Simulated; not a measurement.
# What HF and r²SCAN cost for C2H4GaNaO

C2H4GaNaO has 9 atoms, and is taken here as neutral and with spin multiplicity 1. A run at the r²SCAN-D4/def2-SVP level (109 basis functions) needed 1.3 s, on 2 threads of an AMD EPYC 9R45 (Zen 5).

Neighbour distances include: Na–Ga 3.29 Å, Ga–O 1.75 Å, Na–O 2.19 Å, Na–C 2.27 to 2.62 Å. Single points, run with an electronic-structure code. Each run used 2 threads of an AMD EPYC 9R45 (Zen 5).
- r²SCAN-D4 (def2-SVP, 109 functions; no search from other starts): 1.3 s; energy −2240.43684 hartree
- HF (STO-3G, 46 functions): 0.58 s; energy −2211.66722 hartree

No ratio is drawn from the two times, since the runs differ in settings.

The r²SCAN-D4/def2-SVP run was launched with `dft run input.yaml --threads 2 --pin off --max-ram 4350MiB --events-out events.jsonl --progress --plain --runs-dir runs`.

Times are wall-clock times, each measured once on a shared host, where other jobs can slow it. The times of the program are those of a development build of December 2026. Unless noted, its times include a search for a lower state from other starts. Results belong to these settings; their convergence is not shown here.
